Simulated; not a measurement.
# What r²SCAN and CCSD(T) cost for C4H7BSeSi

C4H7BSeSi (SMILES Bc1cc([SiH3])c[se]1) has 14 atoms, and is taken here as neutral and with spin multiplicity 1. A run at the CCSD(T)/def2-SVP level (155 basis functions) needed 1.9 min, on 2 threads of an Intel Xeon at 2.5 GHz (Skylake/Cascade Lake).

Neighbour distances include: C–Se 1.84 to 1.89 Å, Si–C 1.88 Å, C–C 1.39 to 1.42 Å, B–C 1.52 Å. Single points, computed with an electronic-structure code. Each one ran with 2 threads of an Intel Xeon at 2.5 GHz (Skylake/Cascade Lake).

| Method | Basis | Energy (hartree) | Correlation energy (hartree) | Wall time | Notes |
| --- | --- | --- | --- | --- | --- |
| MP2 | def2-TZVPP (343 functions) | −2870.18377 | −1.13601 | 50 s | 19 frozen orbitals |
| CCSD(T) | def2-SVP (155 functions) | −2869.48570 | −1.03489 | 1.9 min | 19 frozen orbitals |

No cost ratio is given, since the runs differ in settings.

Another geometry was used too. Neighbour distances include: C–Se 1.84 to 1.89 Å, Si–C 1.88 Å, C–C 1.37 to 1.41 Å, B–C 1.52 Å. Single point, run with an electronic-structure code. Settings: def2-SVP (155 functions); no search from other starts. r²SCAN-D4 took 7.2 s on 2 threads of an Intel Xeon at 2.5 GHz (Skylake/Cascade Lake). Result: energy −2871.84202 hartree, HOMO–LUMO gap 3.69 eV.

The CCSD(T)/def2-SVP run was launched with `dft run input.yaml --threads 2 --pin off --max-ram 5220MiB --events-out events.jsonl --progress --plain --runs-dir runs`.

Each time is the wall time of a single run on a host shared with other jobs, which makes it rough. The times of the program are those of a development build of December 2026. Unless noted, its times include a search for a lower state from other starts. The results hold for the settings shown, and need not be converged.
